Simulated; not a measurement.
# Timings for CH3CaGa: HF and r²SCAN

CH3CaGa has 6 atoms, and is taken here as neutral and with spin multiplicity 1. A run at the r²SCAN-D4/def2-SVP level (85 basis functions) finished in 2.1 s, on 2 threads of an Arm Neoverse V1. Every run below took under ten seconds.

Neighbour distances: Ca–Ga 2.80 Å, Ga–C 2.15 Å, C–H 1.10 to 1.11 Å. Single points, run with an electronic-structure code. Hardware for each run: 2 threads of an Arm Neoverse V1.

| Method | Basis | Energy (hartree) | Wall time | Notes |
| --- | --- | --- | --- | --- |
| r²SCAN-D4 | def2-SVP (85 functions) | −2641.85294 | 2.1 s | no search from other starts |
| HF | STO-3G (39 functions) | −2609.91888 | 0.97 s |  |

No ratio is drawn from the two times, since the runs differ in settings.

The r²SCAN-D4/def2-SVP run was launched with `dft run input.yaml --threads 2 --pin off --max-ram 4350MiB --events-out events.jsonl --progress --plain --runs-dir runs`.

Times are wall-clock times, each measured once on a shared host, where other jobs can slow it. The program was a development build of December 2026, and later builds may differ in speed. Unless noted, its times include a search for a lower state from other starts. The results hold for the settings shown, and need not be converged.
